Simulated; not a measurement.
The cost of calculations on C3H9InO2

C3H9InO2 has 15 atoms, and is taken here as neutral and with spin multiplicity 1. A run at the r²SCAN-D4/def2-SVP level (141 basis functions) needed 3.9 s, on 2 threads of an Arm Neoverse V2. Every run below took under ten seconds.

Neighbour distances include: In–O 1.93 Å, C–O 1.39 to 1.41 Å, C–C 1.52 Å, O–H 0.95 Å. No bond of normal length joins C3H8O and InHO, which come within 3.15 Å. Single points, computed with an electronic-structure code. Hardware for each run: 2 threads of an Arm Neoverse V2.

Method     Basis                     Energy (hartree)  HOMO–LUMO gap (eV)  Wall time  Notes
r²SCAN-D4  def2-SVP (141 functions)  −460.03343        4.63                3.9 s      no search from other starts; core potential
HF         STO-3G (61 functions)     −5947.96697       –                   0.64 s

No ratio is drawn from the two times, since the runs differ in settings.

The r²SCAN-D4/def2-SVP run was launched with:
    dft run input.yaml --threads 2 --pin off --max-ram 6090MiB --events-out events.jsonl --progress --plain --runs-dir runs

Each time is the wall time of a single run on a host shared with other jobs, which makes it rough. The times of the program are those of a development build of December 2026. Unless noted, its times include a search for a lower state from other starts. The results hold for the settings shown, and need not be converged.
